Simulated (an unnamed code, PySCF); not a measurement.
# How long does PBE0 take for C4H6N2OS?

C4H6N2OS (SMILES COCc1cnsn1) has 14 atoms, and is taken here as neutral and with spin multiplicity 1. A TDDFT calculation at the PBE0/def2-SVPD level (218 basis functions) needed 70 s in PySCF, on 1 thread of an Intel Xeon at 2.5 GHz.

Neighbour distances include: N–S 1.62 Å, C–O 1.40 to 1.41 Å, C–N 1.31 to 1.32 Å, C–C 1.41 to 1.49 Å. Single points, computed with the unnamed code. Each run used 4 threads of an Arm Neoverse V1.

| Method | Basis | Energy (hartree) | Notes |
| --- | --- | --- | --- |
| r²SCAN-D4 | def2-SVP (146 functions) | −738.32280 | no search from other starts |
| HF | STO-3G (50 functions) | −727.57555 |  |

Neighbour distances include: N–S 1.62 Å, C–O 1.40 to 1.41 Å, C–N 1.31 to 1.32 Å, C–C 1.41 to 1.49 Å. TDDFT calculation with polarisability, run with PySCF 2.14.0 (with in-house routines). Settings: def2-SVPD (218 functions); density fitting. PBE0 (6 singlets and 2 triplets) took 70 s on 1 thread of an Intel Xeon at 2.5 GHz. Result: lowest singlet excitation 5.05 eV, HOMO–LUMO gap 6.15 eV.

The r²SCAN-D4/def2-SVP run was launched with `dft run input.yaml --threads 4 --pin off --max-ram 7830MiB --events-out events.jsonl --progress --plain --runs-dir runs`.

Each time is the wall time of a single run on a shared host, where other jobs can slow it. Results belong to these settings; their convergence is not shown here.
